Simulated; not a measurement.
# The cost of calculations on C2H6ClFGe

C2H6ClFGe (SMILES C[CH2][GeH]([F])[Cl]) has 11 atoms, and is taken here as neutral and with spin multiplicity 1. A run at the CCSD(T)/def2-TZVPP level (267 basis functions) finished in 4.4 s, on one NVIDIA H100 GPU and 2 threads of an AMD EPYC 7R13 (Zen 3). Every run below took under a minute.

Neighbour distances include: Ge–Cl 2.15 Å, Ge–F 1.74 Å, Ge–C 1.94 Å, C–C 1.52 Å. Single points, run with an electronic-structure code.

| Method | Basis | Energy (hartree) | Correlation energy (hartree) | HOMO–LUMO gap (eV) | Dipole (D) | Wall time | Hardware | Notes |
| --- | --- | --- | --- | --- | --- | --- | --- | --- |
| PBE-D4 | def2-TZVPP (267 functions) | −2716.34616 | – | 6.51 | 3.02 | 4.2 s | 2 threads, AMD EPYC 7R13 (Zen 3) | also forces |
| r²SCAN-D4 | def2-TZVPP (267 functions) | −2716.92645 | – | 7.18 | 3.12 | 8.1 s | 2 threads, AMD EPYC 7R13 (Zen 3) | also forces |
| B3LYP-D4 | def2-TZVPP (267 functions) | −2717.13324 | – | 8.31 | 3.13 | 9.5 s | 2 threads, AMD EPYC 7R13 (Zen 3) | also forces |
| PBE0-D4 | def2-TZVPP (267 functions) | −2716.45332 | – | 8.84 | – | 6.0 s | 2 threads, AMD EPYC 7R13 (Zen 3) |  |
| ωB97M-V | def2-TZVPP (267 functions) | −2716.84120 | – | 12.86 | 3.11 | 19 s | 2 threads, AMD EPYC 7R13 (Zen 3) | also forces |
| B2PLYP | def2-TZVPP (267 functions) | −2716.42639 | – | – | – | 10 s | 2 threads, AMD EPYC 7R13 (Zen 3) | 17 frozen orbitals |
| MP2 | def2-QZVPP (510 functions) | −2715.15931 | −1.37476 | – | – | 3.7 s | 1 × NVIDIA H100 + 2 threads, AMD EPYC 7R13 (Zen 3) | 17 frozen orbitals |
| CCSD(T) | def2-TZVPP (267 functions) | −2714.84640 | −1.12519 | – | – | 4.4 s | 1 × NVIDIA H100 + 2 threads, AMD EPYC 7R13 (Zen 3) | 17 frozen orbitals |

On like hardware and at like settings, r²SCAN-D4/def2-TZVPP took about 1.9 times as long as PBE-D4/def2-TZVPP, and ωB97M-V/def2-TZVPP about 4.4 times. No ratio to PBE-D4/def2-TZVPP is drawn for some of the others, since the runs differ in hardware or settings.

Neighbour distances at the start include: Ge–Cl 2.18 Å, Ge–F 1.76 Å, Ge–C 1.95 Å, C–C 1.53 Å. Geometry optimisation, computed with an electronic-structure code. Settings: def2-TZVP (214 functions). PBE0-D4 took 16 s on one NVIDIA H100 GPU and 2 threads of an AMD EPYC 7R13 (Zen 3). Result: energy −2716.45139 hartree, dipole 3.14 D.

The CCSD(T)/def2-TZVPP run was launched with `dft run in.yaml --threads 2 --pin off --events-out ev --progress --plain --max-ram 22528MiB --backend cuda --devices 0, --max-vram 18GiB`.

Each time is the wall time of a single run on a shared host, where other jobs can slow it. Other jobs may have used the GPU too. The times of the program are those of a development build of December 2026. Unless noted, its times include a search for a lower state from other starts. Results belong to these settings; their convergence is not shown here.
